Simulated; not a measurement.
# The cost of calculations on C4H11BGe

C4H11BGe (SMILES CB[CH]1C[CH2][GeH2]1) has 17 atoms, and is taken here as neutral and with spin multiplicity 1. A run at the CCSD(T)/def2-SVP level (157 basis functions) took 15 s, on 4 threads of an Intel Xeon 6975P-C (Granite Rapids).

Neighbour distances include: Ge–C 1.99 to 2.07 Å, C–C 1.55 to 1.56 Å, B–C 1.53 to 1.58 Å, Ge–H 1.55 Å. Single points, computed with an electronic-structure code. Hardware for each run: 4 threads of an Intel Xeon 6975P-C (Granite Rapids).

| Method | Basis | Energy (hartree) | Correlation energy (hartree) | Wall time | Notes |
| --- | --- | --- | --- | --- | --- |
| MP2 | def2-TZVPP (357 functions) | −2259.01839 | −1.05903 | 6.9 s | 14 frozen orbitals |
| CCSD(T) | def2-SVP (157 functions) | −2258.48393 | −0.98469 | 15 s | 14 frozen orbitals |

No cost ratio is given, since the runs differ in settings.

Another geometry was used too. Neighbour distances include: Ge–C 1.99 to 2.03 Å, C–C 1.54 Å, B–C 1.54 to 1.58 Å, Ge–H 1.51 to 1.52 Å. Single point, computed with an electronic-structure code. Settings: def2-SVP (157 functions); no search from other starts. r²SCAN-D4 took 1.3 s on 4 threads of an Intel Xeon 6975P-C (Granite Rapids). Result: energy −2260.35018 hartree.

The CCSD(T)/def2-SVP run was launched with `dft run input.yaml --threads 4 --pin off --max-ram 7830MiB --events-out events.jsonl --progress --plain --runs-dir runs`.

Each time is the wall time of a single run on a host shared with other jobs, which makes it rough. The program was a development build of December 2026, and later builds may differ in speed. Unless noted, its times include a search for a lower state from other starts. Results belong to these settings; their convergence is not shown here.
